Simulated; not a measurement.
# Si54AsO107: results and run times by method

The system is a supercell of composition Si54AsO107 with a charge of −1 per cell. A run at the HSE06 level (162 atoms, 1×1×1 shifted k mesh) finished in 2.1 min, on one NVIDIA GB300 GPU and 8 threads of an Arm Neoverse V2.

Cell: 162 atoms, edges of 14.852, 14.852 and 10.886 Å, angles of 90°, 90° and 120°, 12.84 Å³ per atom. Single point with forces, populations and analysis of states, run with an electronic-structure code. Settings: plane waves to 420 eV with PAW; a 1×1×1 shifted k mesh; no spin polarisation; symmetry off. HSE06 took 2.1 min on one NVIDIA GB300 GPU and 8 threads of an Arm Neoverse V2. Result: gap 3.73 eV, largest force 0.352 eV/Å.

Starting cell: 162 atoms, edges of 14.852, 14.852 and 10.886 Å, angles of 90°, 90° and 120°, 12.84 Å³ per atom. Its atoms' positions may differ from those above. Relaxation of the atoms, run with an electronic-structure code. Further output: populations. Settings: plane waves to 420 eV with PAW; a 1×1×1 shifted k mesh; no spin polarisation; symmetry off. PBEsol took 30 s on one NVIDIA GB300 GPU and 8 threads of an Arm Neoverse V2. Result: gap 2.53 eV.

The HSE06 run was launched with `dft run in.yaml --threads 8 --pin off --max-ram 118750MiB --runs-dir r --events-out ev --progress --plain --backend cuda --devices 0,`.

Each time is the wall time of a single run on a shared host, where other jobs can slow it. Other jobs may have used the GPU too. The times of the program are those of a development build of December 2026. Gaps lie between the cell's highest filled and lowest empty level on the k mesh. The results hold for the settings shown, and need not be converged.
